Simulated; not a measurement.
# The cost of calculations on C3H4AlN

C3H4AlN has 9 atoms, and is taken here with a charge of +1 and with spin multiplicity 2. A run at the PBE0-DH/ANO-RCC-VTZP level (210 basis functions) finished in 2.4 min, on 2 threads of an Arm Neoverse V1. Every run below took under five minutes.

Neighbour distances include: Al–N 1.76 Å, C–N 1.21 Å, C–C 1.28 to 1.31 Å, Al–H 1.58 Å. Single points, computed with an electronic-structure code. Settings: unrestricted. Each one ran with 2 threads of an Arm Neoverse V1.

| Method | Basis | Energy (hartree) | Wall time | Notes |
| --- | --- | --- | --- | --- |
| wPBEh | def2-TZVPP (222 functions) | −413.32323 | 6.0 s |  |
| PBE0-DH | ANO-RCC-VTZP (210 functions) | −413.78259 | 2.4 min | 9 frozen orbitals |

No ratio is drawn from the two times, since the runs differ in settings.

The PBE0-DH/ANO-RCC-VTZP run was launched with `dft run in.yaml --threads 2 --pin off --events-out ev --progress --plain --max-ram 4352MiB`.

Each time is the wall time of a single run on a shared host, where other jobs can slow it. The times of the program are those of a development build of December 2026. Unless noted, its times include a search for a lower state from other starts. Results belong to these settings; their convergence is not shown here.
